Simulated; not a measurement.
# C6H18AlN at 2 levels of theory: results, times and hardware

C6H18AlN has 26 atoms, and is taken here as neutral and with spin multiplicity 1. A geometry optimisation at the B3LYP-D3(BJ)/def2-SVP level (206 basis functions) finished in 33 s, on 8 threads of an Intel Xeon Platinum 8259CL (Cascade Lake). Every run below took under a minute.

Neighbour distances at the start include: Al–N 2.11 Å, C–N 1.50 Å, C–C 1.52 Å, Al–H 1.60 Å. Geometry optimisations, run with an electronic-structure code. Settings: def2-SVP (206 functions). Each one ran with 8 threads of an Intel Xeon Platinum 8259CL (Cascade Lake).
- PBE-D4: 25 s; energy −535.82057 hartree, dipole 5.23 D
- B3LYP-D3(BJ): 33 s; energy −536.43316 hartree, dipole 5.30 D

No cost ratio is given, because of possibly different numbers of steps.

The B3LYP-D3(BJ) run was launched with `dft run input.yaml --threads 8 --pin off --max-ram 16384MiB --backend cpu --events-out ev --progress --plain --runs-dir out`.

Times are wall-clock times, each measured once on a shared host, where other jobs can slow it. The times of the program are those of a development build of December 2026. Unless noted, its times include a search for a lower state from other starts. Results belong to these settings; their convergence is not shown here.
